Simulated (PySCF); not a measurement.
# C14H23OPS at 2 levels of theory: results, times and hardware

C14H23OPS (SMILES CCCCC(C)(O)CP(C)(=S)c1ccccc1) has 40 atoms, and is taken here as neutral and with spin multiplicity 1. An NMR calculation at the PBE0/pcSseg-2 level (948 basis functions) finished in 3.2 min in PySCF, on 4 threads of an Arm Neoverse N1. Every run below took under five minutes.

Neighbour distances include: P–S 1.96 Å, C–P 1.82 to 1.83 Å, C–O 1.42 Å, C–C 1.39 to 1.53 Å. NMR calculations, run with PySCF 2.14.0 (with in-house routines). Settings: pcSseg-2 (948 functions); density fitting. Each run used 4 threads of an Arm Neoverse N1.
- KT3: 98 s; mean C shielding 105.7 ppm, mean H shielding 28.66 ppm, HOMO–LUMO gap 3.42 eV
- PBE0: 3.2 min; mean C shielding 103.3 ppm, mean H shielding 28.52 ppm, HOMO–LUMO gap 5.26 eV

No cost ratio is given, since the runs differ in settings.

Times are wall-clock times, each measured once on a host shared with other jobs, which makes it rough. The results hold for the settings shown, and need not be converged.
